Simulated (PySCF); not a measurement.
# How long does PBE0 take for C7H5FN?

C7H5FN (SMILES C#Cc1ccc(F)[nH+]c1) has 14 atoms, and is taken here with a charge of +1 and with spin multiplicity 1. An NMR calculation at the PBE0/pcSseg-1 level (178 basis functions) needed 25 s in PySCF, on 1 thread of an Arm Neoverse V2. Every run below took under a minute.

Neighbour distances include: C–F 1.31 Å, C–N 1.34 Å, C–C 1.20 to 1.41 Å, N–H 1.02 Å. NMR calculations, run with PySCF 2.14.0 (with in-house routines). Settings: density fitting. Each run used 1 thread of an Arm Neoverse V2.

| Method | Basis | Mean C shielding (ppm) | Mean H shielding (ppm) | HOMO–LUMO gap (eV) | Wall time | Notes |
| --- | --- | --- | --- | --- | --- | --- |
| PBE0 | pcSseg-1 (178 functions) | 54.7 | 23.53 | 4.83 | 25 s | also field gradients, a triplet excitation and fields on a grid |
| X3LYP | pcSseg-1 (178 functions) | 49.5 | 23.73 | 4.56 | 17 s |  |
| ωB97X | 6-31G* (136 functions) | 77.5 | 24.56 | 9.06 | 34 s | also field gradients and fields on a grid |

No ratio to PBE0/pcSseg-1 is drawn for X3LYP/pcSseg-1 or ωB97X/6-31G*, since the runs differ in settings.

Each time is the wall time of a single run on a shared host, where other jobs can slow it. Results belong to these settings; their convergence is not shown here.
